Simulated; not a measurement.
How long does CCSD(T) take for C4H12FNbO4?

C4H12FNbO4 has 22 atoms, and is taken here as neutral and with spin multiplicity 1. A run at the CCSD(T)/def2-TZVPP level finished in 79 s, on one NVIDIA H100 GPU and 4 threads of an AMD EPYC 7R13 (Zen 3). Every run below took under five minutes.

Neighbour distances: Nb–F 1.92 Å, Nb–O 1.88 to 1.90 Å, C–O 1.39 to 1.40 Å, C–H 1.10 Å. Single points, run with an electronic-structure code. Settings: def2-TZVPP; core potential. Each one ran with one NVIDIA H100 GPU and 4 threads of an AMD EPYC 7R13 (Zen 3).

Method     Energy (hartree)  Dipole (D)  Wall time  Notes
PBE-D4     −617.25873        0.90        4.5 s      also forces
r²SCAN-D4  −617.60458        0.95        6.1 s      also forces
B3LYP-D4   −617.90241        0.97        5.0 s      also forces
PBE0-D4    −617.22358        0.97        5.8 s      also forces
ωB97M-V    −617.53739        0.99        7.3 s      also forces
PBE-QIDH   −617.07443        –           6.3 s
MP2        −616.53806        –           5.6 s
CCSD(T)    −616.66676        –           79 s

No ratio to PBE-D4 is drawn for the higher levels, because of different settings or a GPU on a shared host.

Each time is the wall time of a single run on a host shared with other jobs, which makes it rough. Other jobs may have used the GPU too. The program was a development build of December 2026, and later builds may differ in speed. Unless noted, its times include a search for a lower state from other starts. The results hold for the settings shown, and need not be converged.
